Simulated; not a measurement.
# The cost of calculations on C2H2BrIO

C2H2BrIO (SMILES BrC1(I)CO1) has 7 atoms, and is taken here as neutral and with spin multiplicity 1. A run at the CCSD(T)/def2-TZVPP level (219 basis functions) finished in 2.6 min, on 4 threads of an Intel Xeon Platinum 8259CL (Cascade Lake). Every run below took under five minutes.

Neighbour distances include: C–I 2.12 Å, C–Br 1.92 Å, C–O 1.37 to 1.44 Å, C–C 1.45 Å. Single points, run with an electronic-structure code. Settings: core potential. Each run used 4 threads of an Intel Xeon Platinum 8259CL (Cascade Lake).

| Method | Basis | Energy (hartree) | Correlation energy (hartree) | HOMO–LUMO gap (eV) | Dipole (D) | Wall time | Notes |
| --- | --- | --- | --- | --- | --- | --- | --- |
| BLYP-D4 | def2-TZVPP (219 functions) | −3024.45612 | – | 3.72 | – | 2.2 s |  |
| revPBE-D4 | def2-TZVPP (219 functions) | −3024.31309 | – | 3.82 | – | 2.1 s |  |
| B97M-V | def2-TZVPP (219 functions) | −3024.01281 | – | 4.33 | – | 7.5 s |  |
| r²SCAN-D4 | def2-TZVPP (219 functions) | −3024.53341 | – | 4.19 | 1.92 | 4.2 s | also forces |
| HSE06-D4 | def2-TZVPP (219 functions) | −3024.05781 | – | 5.09 | – | 3.9 s |  |
| PBE0-D4 | def2-TZVPP (219 functions) | −3024.06259 | – | 5.86 | – | 3.5 s |  |
| r²SCANh-D4 | def2-TZVPP (219 functions) | −3024.51235 | – | 4.96 | – | 5.5 s |  |
| B2PLYP | def2-TZVPP (219 functions) | −3023.84245 | – | – | – | 7.0 s | 16 frozen orbitals |
| MP2 | def2-QZVPP (402 functions) | −3022.75310 | −1.86616 | – | – | 22 s | 16 frozen orbitals |
| RPA@PBE | def2-TZVPP (219 functions) | −3022.65420 | −1.88600 | – | – | 5.5 s | 16 frozen orbitals |
| CCSD(T) | def2-TZVPP (219 functions) | −3022.19339 | −1.36394 | – | – | 2.6 min | 16 frozen orbitals |

On like hardware and at like settings, B2PLYP/def2-TZVPP took about 3.2 times as long as BLYP-D4/def2-TZVPP, RPA@PBE/def2-TZVPP about 2.5 times and CCSD(T)/def2-TZVPP about 70 times. No ratio to BLYP-D4/def2-TZVPP is drawn for r²SCAN-D4/def2-TZVPP or MP2/def2-QZVPP, since the runs differ in settings.

The CCSD(T)/def2-TZVPP run was launched with `dft run in.yaml --threads 4 --pin off --events-out ev --progress --plain --max-ram 10444MiB`.

Each time is the wall time of a single run on a host shared with other jobs, which makes it rough. The program was a development build of December 2026, and later builds may differ in speed. Unless noted, its times include a search for a lower state from other starts. The results hold for the settings shown, and need not be converged.
